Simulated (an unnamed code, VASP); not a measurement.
# Mg3Zn5O8: results and run times by method

The system is a periodic cell of composition Mg3Zn5O8. A run at the HSE06 level (128 atoms, 1×1×1 k mesh) took 58 s in the unnamed code, on one NVIDIA GB300 GPU and 8 threads of an Arm Neoverse V2.

Cell: 128 atoms, space group P1, edges of 12.012 Å, angles of 60°, 9.58 Å³ per atom. Single point with forces, populations and analysis of states, computed with the unnamed code. Settings: plane waves to 420 eV with PAW; a 1×1×1 k mesh; no spin polarisation. HSE06 took 58 s on one NVIDIA GB300 GPU and 8 threads of an Arm Neoverse V2. Result: gap 3.59 eV, largest force 0.094 eV/Å.

The cell is the same as above. Single point with forces, stress and fields on a grid, computed with VASP 6.6.1. Settings: plane waves to 700 eV with PAW (Mg, O, Zn); a 1×1×1 shifted k mesh; no spin polarisation; symmetry off. PBEsol result: gap 2.86 eV, pressure 0.4 GPa, largest force 0.078 eV/Å.

The HSE06 run was launched with `dft run in.yaml --threads 8 --pin off --max-ram 118750MiB --runs-dir r --events-out ev --progress --plain --backend cuda --devices 0,`.

Times are wall-clock times, each measured once on a host shared with other jobs, which makes it rough. Other jobs may have used the GPU too. The times of the unnamed code are those of a development build of December 2026. Gaps are read on the k mesh, which can miss the band edges. Results belong to these settings; their convergence is not shown here.
